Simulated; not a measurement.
# How long does r²SCAN take for CHCaFO?

CHCaFO has 5 atoms, and is taken here as neutral and with spin multiplicity 1. A run at the r²SCAN-D4/def2-SVP level (71 basis functions) took 2.0 s, on 1 thread of an Arm Neoverse V2. Every run below took under ten seconds.

Neighbour distances include: Ca–F 1.88 Å, Ca–O 2.10 Å, Ca–C 2.48 Å, C–O 1.14 Å. Single points, computed with an electronic-structure code. Each one ran with 1 thread of an Arm Neoverse V2.

| Method | Basis | Energy (hartree) | Wall time | Notes |
| --- | --- | --- | --- | --- |
| r²SCAN-D4 | def2-SVP (71 functions) | −890.94399 | 2.0 s | no search from other starts |
| HF | STO-3G (29 functions) | −879.62764 | 0.14 s |  |

No ratio is drawn from the two times, since the runs differ in settings.

The r²SCAN-D4/def2-SVP run was launched with `dft run input.yaml --threads 1 --pin off --max-ram 2610MiB --events-out events.jsonl --progress --plain --runs-dir runs`.

Each time is the wall time of a single run on a host shared with other jobs, which makes it rough. The program was a development build of December 2026, and later builds may differ in speed. Unless noted, its times include a search for a lower state from other starts. Results belong to these settings; their convergence is not shown here.
